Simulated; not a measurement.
# Timings for C4H10OSi: r²SCAN, CCSD(T) and more

C4H10OSi (SMILES CC([SiH3])CC=O) has 16 atoms, and is taken here as neutral and with spin multiplicity 1. A run at the CCSD(T)/def2-SVP level (138 basis functions) finished in 30 s, on 2 threads of an Intel Xeon Platinum 8259CL (Cascade Lake).

Neighbour distances include: Si–C 1.91 Å, C–O 1.21 Å, C–C 1.51 to 1.54 Å, Si–H 1.50 to 1.51 Å. Single points, run with an electronic-structure code. Each run used 2 threads of an Intel Xeon Platinum 8259CL (Cascade Lake).

| Method | Basis | Energy (hartree) | Correlation energy (hartree) | Wall time | Notes |
| --- | --- | --- | --- | --- | --- |
| MP2 | def2-TZVPP (337 functions) | −522.21460 | −1.04250 | 16 s | 10 frozen orbitals |
| CCSD(T) | def2-SVP (138 functions) | −521.75587 | −0.94686 | 30 s | 10 frozen orbitals |

No ratio is drawn from the two times, since the runs differ in settings.

Another geometry was used too. Neighbour distances include: Si–C 1.92 Å, C–O 1.20 Å, C–C 1.49 to 1.53 Å, Si–H 1.46 to 1.48 Å. Single point, run with an electronic-structure code. Settings: def2-SVP (138 functions); no search from other starts. r²SCAN-D4 took 3.6 s on 2 threads of an Intel Xeon Platinum 8259CL (Cascade Lake). Result: energy −522.71243 hartree, HOMO–LUMO gap 4.50 eV.

The CCSD(T)/def2-SVP run was launched with `dft run input.yaml --threads 2 --pin off --max-ram 5220MiB --events-out events.jsonl --progress --plain --runs-dir runs`.

Times are wall-clock times, each measured once on a shared host, where other jobs can slow it. The program was a development build of December 2026, and later builds may differ in speed. Unless noted, its times include a search for a lower state from other starts. The results hold for the settings shown, and need not be converged.
